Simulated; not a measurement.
# C5H6ClN at 3 levels of theory: results, times and hardware

C5H6ClN (SMILES CC(C)=C(Cl)C#N) has 13 atoms, and is taken here as neutral and with spin multiplicity 1. A run at the CCSD(T)/def2-SVP level (132 basis functions) needed 19 s, on 4 threads of an Arm Neoverse V1. Every run below took under a minute.

Neighbour distances: C–Cl 1.75 Å, C–N 1.17 Å, C–C 1.36 to 1.50 Å, C–H 1.10 Å. Single points, run with an electronic-structure code. Each run used 4 threads of an Arm Neoverse V1.

| Method | Basis | Energy (hartree) | Correlation energy (hartree) | Wall time | Notes |
| --- | --- | --- | --- | --- | --- |
| MP2 | def2-TZVPP (312 functions) | −708.05011 | −1.19472 | 7.8 s | 11 frozen orbitals |
| CCSD(T) | def2-SVP (132 functions) | −707.47682 | −1.05705 | 19 s | 11 frozen orbitals |

No cost ratio is given, since the runs differ in settings.

Another geometry was used too. Neighbour distances: C–Cl 1.75 Å, C–N 1.15 Å, C–C 1.34 to 1.50 Å, C–H 1.09 Å. Single point, run with an electronic-structure code. Settings: def2-SVP (132 functions); no search from other starts. r²SCAN-D4 took 1.6 s on 4 threads of an Arm Neoverse V1. Result: energy −708.55643 hartree.

The CCSD(T)/def2-SVP run was launched with `dft run input.yaml --threads 4 --pin off --max-ram 7830MiB --events-out events.jsonl --progress --plain --runs-dir runs`.

Each time is the wall time of a single run on a shared host, where other jobs can slow it. The times of the program are those of a development build of December 2026. Unless noted, its times include a search for a lower state from other starts. Results belong to these settings; their convergence is not shown here.
